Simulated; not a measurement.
# Timings for C2H10InNO: SVWN5 and ωB97M-V

C2H10InNO has 15 atoms, and is taken here with a charge of −1 and with spin multiplicity 2. A run at the ωB97M-V/def2-TZVPD level (297 basis functions) took 98 s, on 4 threads of an Arm Neoverse V2. Every run below took under five minutes.

Neighbour distances include: In–O 2.06 Å, In–N 2.38 Å, In–C 2.15 to 2.16 Å, O–H 0.96 Å. Single points with forces, computed with an electronic-structure code. Settings: core potential. Hardware for each run: 4 threads of an Arm Neoverse V2.
- SVWN5 (def2-TZVPP, 314 functions; restricted open-shell): 13 s; energy −400.34602 hartree
- ωB97M-V (def2-TZVPD, 297 functions; unrestricted): 98 s; energy −402.28960 hartree

No cost ratio is given, since the runs differ in settings.

The ωB97M-V/def2-TZVPD run was launched with `dft run in.yaml --threads 4 --pin off --events-out ev --progress --plain --max-ram 11315MiB`.

Each time is the wall time of a single run on a shared host, where other jobs can slow it. The times of the program are those of a development build of December 2026. Unless noted, its times include a search for a lower state from other starts. The results hold for the settings shown, and need not be converged.
